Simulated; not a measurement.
# The cost of calculations on InBrF2

InBrF2 (SMILES [F][In]([F])[Br]) has 4 atoms, and is taken here as neutral and with spin multiplicity 1. A run at the CCSD(T)/def2-SVP level (86 basis functions) finished in 32 s, on 1 thread of an Arm Neoverse V2.

Neighbour distances: In–Br 2.41 Å, In–F 1.92 Å. Single points, computed with an electronic-structure code. Settings: def2-SVP (86 functions); core potential. Each run used 1 thread of an Arm Neoverse V2.

| Method | Energy (hartree) | Correlation energy (hartree) | HOMO–LUMO gap (eV) | Wall time | Notes |
| --- | --- | --- | --- | --- | --- |
| BLYP | −2963.56193 | – | 3.79 | 6.6 s |  |
| PBE | −2963.02442 | – | 3.93 | 6.6 s |  |
| r²SCAN | −2963.57825 | – | 4.49 | 14 s |  |
| HF | −2960.12582 | – | 12.72 | 3.0 s |  |
| HSE06 | −2963.10456 | – | 5.41 | 9.3 s |  |
| PBE0 | −2963.10865 | – | 6.19 | 9.6 s |  |
| ωB97M-V | −2963.35461 | – | 10.44 | 90 s |  |
| B2PLYP | −2962.78381 | – | – | 13 s | 15 frozen orbitals |
| MP2 | −2960.81040 | −0.68458 | – | 3.6 s | 15 frozen orbitals |
| RPA@PBE | −2961.06248 | −1.00196 | – | 12 s | 15 frozen orbitals |
| CCSD(T) | −2960.82795 | −0.70213 | – | 32 s | 15 frozen orbitals |

At the same numerical settings on the same kind of machine, B2PLYP took about 2.0 times as long as PBE, MP2 about 0.55 times and RPA@PBE about 1.8 times. A ratio under one can come from fewer iterations or a quieter host. No ratio to PBE is drawn for CCSD(T), since the runs differ in settings. MP2 gives 98 % of the correlation energy of CCSD(T).

The CCSD(T) run was launched with `dft run molecule.yaml --threads 1 --pin off --max-ram 2610MiB --events-out events.jsonl --progress --plain --runs-dir runs`.

Times are wall-clock times, each measured once on a host shared with other jobs, which makes it rough. The times of the program are those of a development build of December 2026. Unless noted, its times include a search for a lower state from other starts. The results hold for the settings shown, and need not be converged.
